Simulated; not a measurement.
# How long does PBE0 take for C2H4ClCu?

C2H4ClCu has 8 atoms, and is taken here as neutral and with spin multiplicity 3, which need not be its ground state. A run at the PBE0-D4/def2-TZVP level (168 basis functions) finished in 22 s, on 4 threads of an Arm Neoverse V2.

Neighbour distances: Cu–Cl 2.10 Å, Cu–C 2.03 Å, C–C 1.39 Å, C–H 1.10 Å. Single points, run with an electronic-structure code. Settings: def2-TZVP (168 functions); unrestricted; no search from other starts. Each one ran with 4 threads of an Arm Neoverse V2.

| Method | Energy (hartree) | Wall time | Notes |
| --- | --- | --- | --- |
| PBE-D4 | −2178.77093 | 9.5 s | started from an earlier run |
| r²SCAN-D4 | −2179.22093 | 49 s | started from an earlier run |
| PBE0-D4 | −2178.81530 | 22 s |  |

No ratio to PBE-D4 is drawn for r²SCAN-D4 or PBE0-D4, because of different settings or a start from an earlier run.

The PBE0-D4 run was launched with `dft run in.yaml --threads 4 --pin off --events-out ev --progress --plain --max-ram 3916MiB`.

Each time is the wall time of a single run on a shared host, where other jobs can slow it. The times of the program are those of a development build of December 2026. Results belong to these settings; their convergence is not shown here.
